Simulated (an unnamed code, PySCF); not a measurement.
How long does CCSD(T) take for C3H5NOSi?

C3H5NOSi (SMILES N#CC=CO[SiH3]) has 11 atoms, and is taken here as neutral and with spin multiplicity 1. A run at the CCSD(T)/def2-SVP level (113 basis functions) needed 14 s in the unnamed code, on 2 threads of an Arm Neoverse V1.

Neighbour distances include: Si–O 1.69 Å, C–O 1.34 Å, C–N 1.16 Å, C–C 1.35 to 1.42 Å. Single points, run with the unnamed code. Each run used 2 threads of an Arm Neoverse V1.

Method   Basis                       Energy (hartree)  Correlation energy (hartree)  Wall time  Notes
MP2      def2-TZVPP (267 functions)  −535.87739        −1.00694                      9.0 s      10 frozen orbitals
CCSD(T)  def2-SVP (113 functions)    −535.36808        −0.89186                      14 s       10 frozen orbitals

No cost ratio is given, since the runs differ in settings.

Another geometry was used too. Neighbour distances include: Si–O 1.64 Å, C–O 1.32 Å, C–N 1.15 Å, C–C 1.34 to 1.40 Å. NMR calculation, computed with PySCF 2.14.0 (with in-house routines). Settings: pcSseg-1 (134 functions); density fitting; CAM-B3LYP. Result: mean C shielding 60.7 ppm, mean H shielding 26.30 ppm, HOMO–LUMO gap 8.78 eV.

Another geometry was used too. Neighbour distances include: Si–O 1.64 Å, C–O 1.33 Å, C–N 1.15 Å, C–C 1.34 to 1.41 Å. Single point, computed with the unnamed code. Settings: def2-SVP (113 functions); no search from other starts. r²SCAN-D4 took 2.2 s on 2 threads of an Arm Neoverse V1. Result: energy −536.32848 hartree.

The CCSD(T)/def2-SVP run was launched with:
    dft run input.yaml --threads 2 --pin off --max-ram 4350MiB --events-out events.jsonl --progress --plain --runs-dir runs

Each time is the wall time of a single run on a host shared with other jobs, which makes it rough. The times of the unnamed code are those of a development build of December 2026. Unless noted, its times include a search for a lower state from other starts. The results hold for the settings shown, and need not be converged.
